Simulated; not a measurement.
# Sr8HfZr7O24 at 2 levels of theory: results, times and hardware

The system is a periodic cell of composition Sr8HfZr7O24. A run at the r²SCAN level (40 atoms, 1×1×1 shifted k mesh) needed 3.4 s, on one NVIDIA GB300 GPU and 8 threads of an Arm Neoverse V2. Every run below took under a minute.

Cell: 40 atoms, space group P-1, edges of 8.171 Å, angles of 90°, 13.64 Å³ per atom. Single point with forces, populations and analysis of states, run with an electronic-structure code. Settings: plane waves to 500 eV with PAW; a 1×1×1 shifted k mesh; no spin polarisation; symmetry off. r²SCAN took 3.4 s on one NVIDIA GB300 GPU and 8 threads of an Arm Neoverse V2. Result: gap 4.96 eV, largest force 0.081 eV/Å.

Starting cell: 40 atoms, edges of 8.254 Å, angles of 90°, 14.06 Å³ per atom. Relaxation of the atoms and part of the cell, run with an electronic-structure code. Further output: populations. Settings: plane waves to 420 eV with PAW; a 1×1×1 shifted k mesh; no spin polarisation; symmetry off. PBEsol took 15 s on one NVIDIA GB300 GPU and 8 threads of an Arm Neoverse V2. Result: relaxed volume 13.64 Å³/atom, gap 4.38 eV.

The r²SCAN run was launched with `dft run in.yaml --threads 8 --pin off --max-ram 118750MiB --runs-dir r --events-out ev --progress --plain --backend cuda --devices 0,`.

Times are wall-clock times, each measured once on a shared host, where other jobs can slow it. Other jobs may have used the GPU too. The times of the program are those of a development build of December 2026. Gaps are read on the k mesh, which can miss the band edges. The 1×1×1 mesh is coarse, and a denser one would cost more. The results hold for the settings shown, and need not be converged.
